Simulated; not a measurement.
AlSnSiH5ClF: results and run times by method

AlSnSiH5ClF (SMILES [F][AlH-]([Cl])[SnH+][SiH3]) has 10 atoms, and is taken here as neutral and with spin multiplicity 1. A run at the r²SCAN-D4/def2-SVP level (119 basis functions) needed 2.0 s, on 2 threads of an Intel Xeon 6975P-C (Granite Rapids). Every run below took under ten seconds.

Neighbour distances include: Sn–Si 2.59 Å, Al–Sn 2.90 Å, Al–Cl 2.03 Å, Al–F 1.66 Å. Single points, run with an electronic-structure code. Each one ran with 2 threads of an Intel Xeon 6975P-C (Granite Rapids).

Method     Basis                     Energy (hartree)  HOMO–LUMO gap (eV)  Wall time  Notes
r²SCAN-D4  def2-SVP (119 functions)  −1308.93698       2.01                2.0 s      no search from other starts; core potential
HF         STO-3G (64 functions)     −7043.54670       –                   0.62 s

No cost ratio is given, since the runs differ in settings.

The r²SCAN-D4/def2-SVP run was launched with:
    dft run input.yaml --threads 2 --pin off --max-ram 4350MiB --events-out events.jsonl --progress --plain --runs-dir runs

Each time is the wall time of a single run on a shared host, where other jobs can slow it. The program was a development build of December 2026, and later builds may differ in speed. Unless noted, its times include a search for a lower state from other starts. The results hold for the settings shown, and need not be converged.
